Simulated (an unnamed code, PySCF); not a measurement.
# Timings for BSi3NH10: r²SCAN, CCSD(T) and more

BSi3NH10 (SMILES [SiH3]NB[SiH2][SiH3]) has 15 atoms, and is taken here as neutral and with spin multiplicity 1. A run at the CCSD(T)/def2-SVP level (132 basis functions) finished in 9.9 s in the unnamed code, on 4 threads of an Arm Neoverse V1.

Neighbour distances include: Si–Si 2.35 Å, Si–N 1.77 Å, B–Si 2.02 Å, B–N 1.41 Å. Single points, run with the unnamed code. Each one ran with 4 threads of an Arm Neoverse V1.
- MP2 (def2-TZVPP, 328 functions; 17 frozen orbitals): 6.6 s; energy −952.55561 hartree, correlation energy −0.69301 hartree
- CCSD(T) (def2-SVP, 132 functions; 17 frozen orbitals): 9.9 s; energy −952.12343 hartree, correlation energy −0.66250 hartree

No ratio is drawn from the two times, since the runs differ in settings.

Another geometry was used too. Neighbour distances include: Si–Si 2.32 Å, Si–N 1.75 Å, B–Si 1.96 Å, B–N 1.40 Å. NMR calculation with field gradients and fields on a grid, run with PySCF 2.14.0 (with in-house routines). Settings: pcSseg-1 (156 functions); density fitting; PBE0 on 1 thread of an Arm Neoverse N1. Result: mean H shielding 27.39 ppm, HOMO–LUMO gap 6.97 eV.

Neighbour distances include: Si–Si 2.32 Å, Si–N 1.75 Å, B–Si 1.96 Å, B–N 1.40 Å. Single point, run with the unnamed code. Settings: def2-SVP (132 functions); no search from other starts. r²SCAN-D4 took 1.8 s on 4 threads of an Arm Neoverse V1. Result: energy −953.65161 hartree.

The CCSD(T)/def2-SVP run was launched with `dft run input.yaml --threads 4 --pin off --max-ram 7830MiB --events-out events.jsonl --progress --plain --runs-dir runs`.

Each time is the wall time of a single run on a shared host, where other jobs can slow it. The times of the unnamed code are those of a development build of December 2026. Unless noted, its times include a search for a lower state from other starts. The results hold for the settings shown, and need not be converged.
